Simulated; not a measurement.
# How long does r²SCAN take for C4H6BClSi?

C4H6BClSi (SMILES [SiH3]B1C=CC(Cl)=C1) has 13 atoms, and is taken here as neutral and with spin multiplicity 1. A run at the r²SCAN-D4/def2-SVP level (136 basis functions) finished in 6.3 s, on 2 threads of an Intel Xeon at 2.5 GHz (Skylake/Cascade Lake). Every run below took under ten seconds.

Neighbour distances include: C–Cl 1.71 Å, B–Si 1.96 Å, C–C 1.33 to 1.49 Å, B–C 1.56 to 1.58 Å. Single points, run with an electronic-structure code. Each run used 2 threads of an Intel Xeon at 2.5 GHz (Skylake/Cascade Lake).
- r²SCAN-D4 (def2-SVP, 136 functions; no search from other starts): 6.3 s; energy −929.97178 hartree, HOMO–LUMO gap 1.81 eV
- HF (STO-3G, 49 functions): 1.2 s; energy −917.59872 hartree

No ratio is drawn from the two times, since the runs differ in settings.

The r²SCAN-D4/def2-SVP run was launched with `dft run input.yaml --threads 2 --pin off --max-ram 5220MiB --events-out events.jsonl --progress --plain --runs-dir runs`.

Each time is the wall time of a single run on a host shared with other jobs, which makes it rough. The times of the program are those of a development build of December 2026. Unless noted, its times include a search for a lower state from other starts. The results hold for the settings shown, and need not be converged.
